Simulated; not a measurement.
# CH4Al: results and run times by method

CH4Al has 6 atoms, and is taken here as neutral and with spin multiplicity 4, which need not be its ground state. A run at the CCSDT(Q)/cc-pVDZ level (52 basis functions) finished in 33 s, on 1 thread of an Arm Neoverse V2.

Neighbour distances: Al–C 1.97 Å, Al–H 1.61 Å, C–H 1.09 to 1.10 Å. Single points, run with an electronic-structure code. Each run used 1 thread of an Arm Neoverse V2.

| Method | Basis | Energy (hartree) | Correlation energy (hartree) | Dipole (D) | Wall time | Notes |
| --- | --- | --- | --- | --- | --- | --- |
| BLYP | cc-pVDZ (52 functions) | −282.68787 | – | – | 1.1 s | unrestricted |
| PBE | cc-pVDZ (52 functions) | −282.52208 | – | – | 1.1 s | unrestricted |
| r²SCAN | cc-pVDZ (52 functions) | −282.67065 | – | 2.87 | 2.8 s | unrestricted; also forces |
| HF | cc-pVDZ (52 functions) | −281.91625 | – | – | 0.57 s | unrestricted |
| B3LYP | cc-pVDZ (52 functions) | −282.74018 | – | – | 1.4 s | unrestricted |
| BHLYP | cc-pVDZ (52 functions) | −282.68456 | – | – | 1.4 s | unrestricted |
| PBE0 | cc-pVDZ (52 functions) | −282.55381 | – | 2.91 | 1.8 s | unrestricted; also forces |
| B2PLYP | cc-pVDZ (52 functions) | −282.53857 | – | – | 2.1 s | 6 frozen orbitals; unrestricted |
| RPA@PBE | cc-pVDZ (52 functions) | −282.27491 | −0.37863 | – | 2.0 s | 6 frozen orbitals; unrestricted |
| FIC-NEVPT4(SD)(5,6) | STO-3G (18 functions) | −278.51256 | – | – | 0.48 s | frozen core; restricted open-shell |
| BCCD | cc-pVDZ (52 functions) | −282.13640 | −0.22015 | – | 6.5 s | 6 frozen orbitals; unrestricted |
| CCSDT(Q) | cc-pVDZ (52 functions) | −282.14513 | −0.22888 | – | 33 s | 6 frozen orbitals; unrestricted |

No ratio to PBE/cc-pVDZ is drawn for the higher levels, because of different settings or searches for a lower state. The T1 diagnostic reaches 0.073, so coupled cluster is less dependable here than usual.

The CCSDT(Q)/cc-pVDZ run was launched with `dft run in.yaml --threads 1 --pin off --events-out ev --progress --plain --max-ram 2393MiB`.

Each time is the wall time of a single run on a host shared with other jobs, which makes it rough. The program was a development build of December 2026, and later builds may differ in speed. Unless noted, its times include a search for a lower state from other starts. Results belong to these settings; their convergence is not shown here.
